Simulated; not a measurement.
# Timings for InNH3SF: PBE, CCSD(T) and more

InNH3SF (SMILES [NH2][In]([F])[SH]) has 7 atoms, and is taken here as neutral and with spin multiplicity 1. A run at the CCSD(T)/def2-QZVPP level (356 basis functions) needed 19 s, on one NVIDIA H100 GPU and 2 threads of an AMD EPYC 7R13 (Zen 3).

Neighbour distances include: In–S 2.36 Å, In–F 1.95 Å, In–N 2.00 Å, S–H 1.34 Å. Single points, run with an electronic-structure code. Settings: core potential.

| Method | Basis | Energy (hartree) | Correlation energy (hartree) | HOMO–LUMO gap (eV) | Dipole (D) | Wall time | Hardware | Notes |
| --- | --- | --- | --- | --- | --- | --- | --- | --- |
| PBE-D4 | def2-TZVPP (196 functions) | −744.56287 | – | 3.82 | 2.39 | 2.6 s | 2 threads, AMD EPYC 7R13 (Zen 3) | also forces |
| r²SCAN-D4 | def2-TZVPP (196 functions) | −744.86266 | – | 4.35 | 2.43 | 4.6 s | 2 threads, AMD EPYC 7R13 (Zen 3) | also forces |
| B3LYP-D4 | def2-TZVPP (196 functions) | −744.98184 | – | 5.44 | 2.49 | 4.5 s | 2 threads, AMD EPYC 7R13 (Zen 3) | also forces |
| PBE0-D4 | def2-TZVPP (196 functions) | −744.59251 | – | 6.02 | – | 3.2 s | 2 threads, AMD EPYC 7R13 (Zen 3) |  |
| ωB97M-V | def2-TZVPP (196 functions) | −744.76691 | – | 10.10 | 2.46 | 12 s | 2 threads, AMD EPYC 7R13 (Zen 3) | also forces |
| B2PLYP | def2-TZVPP (196 functions) | −744.45305 | – | – | – | 6.0 s | 2 threads, AMD EPYC 7R13 (Zen 3) | 11 frozen orbitals |
| CCSD(T) | def2-TZVPP (196 functions) | −743.51416 | −0.97929 | – | – | 6.5 s | 1 × NVIDIA H100 + 2 threads, AMD EPYC 7R13 (Zen 3) | 11 frozen orbitals |
| CCSD(T) | def2-QZVPP (356 functions) | −743.75964 | −1.20408 | – | – | 19 s | 1 × NVIDIA H100 + 2 threads, AMD EPYC 7R13 (Zen 3) | 11 frozen orbitals |

At the same numerical settings on the same kind of machine, r²SCAN-D4/def2-TZVPP took about 1.8 times as long as PBE-D4/def2-TZVPP, and ωB97M-V/def2-TZVPP about 4.4 times. No ratio to PBE-D4/def2-TZVPP is drawn for some of the others, since the runs differ in hardware or settings.

The CCSD(T)/def2-QZVPP run was launched with `dft run in.yaml --threads 2 --pin off --events-out ev --progress --plain --max-ram 32768MiB --backend cuda --devices 0, --max-vram 18GiB`.

Each time is the wall time of a single run on a host shared with other jobs, which makes it rough. Other jobs may have used the GPU too. The times of the program are those of a development build of December 2026. Unless noted, its times include a search for a lower state from other starts. Results belong to these settings; their convergence is not shown here.
